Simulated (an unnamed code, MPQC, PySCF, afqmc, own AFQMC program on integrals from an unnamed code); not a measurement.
# SnF2: PBE, AFQMC/HF and more

SnF2 (SMILES [F][Sn][F]) has 3 atoms, and is taken here as neutral and with spin multiplicity 1.

Neighbour distances: Sn–F 2.08 Å. Single points, run with the unnamed code. Settings: STO-3G (37 functions). Each run used 1 thread of an Arm Neoverse V1.

| Method | Energy (hartree) | Correlation energy (hartree) | Wall time | Notes |
| --- | --- | --- | --- | --- |
| BLYP | −6161.89343 | – | 1.9 s |  |
| SVWN5 | −6155.04323 | – | 1.4 s |  |
| r²SCAN | −6162.21853 | – | 4.8 s |  |
| HF | −6159.31021 | – | 0.60 s |  |
| B3LYP | −6162.05304 | – | 2.2 s |  |
| HSE06 | −6161.64942 | – | 2.3 s |  |
| ωB97M-V | −6162.18733 | – | 24 s |  |
| B2PLYP | −6161.38305 | – | 2.9 s | 20 frozen orbitals |
| MP2 | −6159.38579 | −0.07557 | 0.70 s | 20 frozen orbitals |
| RPA@PBE | −6159.48275 | −0.24658 | 2.8 s | 20 frozen orbitals |
| CCSD(T) | −6159.41821 | −0.10800 | 0.83 s | 20 frozen orbitals |
| CCSDT | −6159.42085 | −0.11063 | 1.4 s | 20 frozen orbitals |
| CCSDT(Q) | −6159.42387 | −0.11366 | 1.9 s | 20 frozen orbitals |
| full CI | −6159.42249 | – | 1.7 s | 20 frozen orbitals |

At the same numerical settings on the same kind of machine, r²SCAN took about 2.6 times as long as BLYP, ωB97M-V about 13 times and full CI about as long. No ratio to BLYP is drawn for some of the others, because of different settings or a very short run. CCSDT(Q) lies 5.66 millihartree below CCSD(T).

Another geometry was used too. Neighbour distances: Sn–F 1.93 Å. Single points, run with afqmc (an in-house AFQMC program). Settings: 18 correlated electrons; integrals made beforehand.

| Method | Basis | Energy (hartree) | Hardware | Notes |
| --- | --- | --- | --- | --- |
| AFQMC/HF | def2-SVP (54 functions) | −412.60057 | 1 thread, AMD EPYC 7R32 (Zen 2) | phaseless, with the HF trial state; statistical error 3.10 millihartree |
| AFQMC/HF | def2-TZVPP (112 functions) | −413.02660 | 1 × NVIDIA H100 + 2 threads, AMD EPYC 7R13 (Zen 3) | phaseless, with the HF trial state; statistical error 2.29 millihartree |

Neighbour distances: Sn–F 2.08 Å. Single points, computed with PySCF 2.14.0. Settings: STO-3G (37 functions). Each one ran with 1 thread of an Arm Neoverse V1.

| Method | Energy (hartree) | Correlation energy (hartree) | HOMO–LUMO gap (eV) | Dipole (D) | Notes |
| --- | --- | --- | --- | --- | --- |
| PBE | −6161.28945 | – | 2.34 | 0.04 |  |
| r²SCAN | −6162.21862 | – | 2.60 | 0.18 |  |
| PBE0 | −6161.63379 | – | 4.23 | 0.35 |  |
| B2PLYP | −6161.38305 | – | – | – | 20 frozen orbitals |
| MP2 | −6159.38579 | −0.07557 | – | – | 20 frozen orbitals |
| CISD | −6159.40542 | −0.09520 | – | – | 20 frozen orbitals |
| CCSD(T) | −6159.41821 | −0.10800 | – | – | 20 frozen orbitals |
| CCSDT | −6159.42085 | −0.11063 | – | – | 20 frozen orbitals |

CCSDT lies 2.64 millihartree below CCSD(T).

The geometry is the same as just above. Single points, run with MPQC 2.3.1. Settings: started from an earlier run. Hardware for each run: 1 thread of an Arm Neoverse V2.

| Method | Basis | Energy (hartree) | Correlation energy (hartree) | HOMO–LUMO gap (eV) | Notes |
| --- | --- | --- | --- | --- | --- |
| PBE | 3-21G (49 functions) | −6196.73146 | – | 3.10 | also forces |
| HF | 3-21G (49 functions) | −6194.13548 | – | 10.25 | also forces |
| BHLYP | STO-3G | −6165.43205 | – | 6.07 | also forces |
| MP2 | STO-3G | −6159.38579 | −0.07557 | – | 20 frozen orbitals |

No ratio to PBE/3-21G is drawn for BHLYP/STO-3G or MP2/STO-3G, since the runs differ in settings.

The AFQMC/HF/def2-TZVPP run was launched with `afqmc ham --method phaseless --trial hf --walkers 3500 --populations 20 --least-time 40 --time-step 0.005 --steps-per-block 20 --equilibration-blocks 112 --max-blocks 4000 --target-error 0.0013 --factor-cut 1e-05 --seed 2945 --taylor-order 6`.

Each time is the wall time of a single run on a shared host, where other jobs can slow it. The times of the unnamed code are those of a development build of December 2026. Unless noted, its times include a search for a lower state from other starts. Results belong to these settings; their convergence is not shown here.
